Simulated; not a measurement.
The cost of calculations on Ge6Si4

Ge6Si4 has 10 atoms, and is taken here with a charge of −1 and with spin multiplicity 2. A run at the PBE0-D4/def2-SVP level (264 basis functions) needed 2.0 min, on 4 threads of an Intel Xeon at 2.5 GHz. Every run below took under five minutes.

Neighbour distances: Ge–Ge 2.48 to 3.00 Å, Ge–Si 2.43 to 2.88 Å, Si–Si 2.33 to 2.68 Å. Single points, run with an electronic-structure code. Settings: def2-SVP (264 functions); unrestricted; no search from other starts. Hardware for each run: 4 threads of an Intel Xeon at 2.5 GHz.

Method   Energy (hartree)  Wall time  Notes
PBE-D4   −13615.92731      37 s       started from an earlier run
PBE0-D4  −13616.30719      2.0 min

No ratio is drawn from the two times, since the runs differ in settings.

The PBE0-D4 run was launched with:
    dft run in.yaml --threads 4 --pin off --events-out ev --progress --plain --max-ram 6963MiB

Times are wall-clock times, each measured once on a host shared with other jobs, which makes it rough. The times of the program are those of a development build of December 2026. The results hold for the settings shown, and need not be converged.
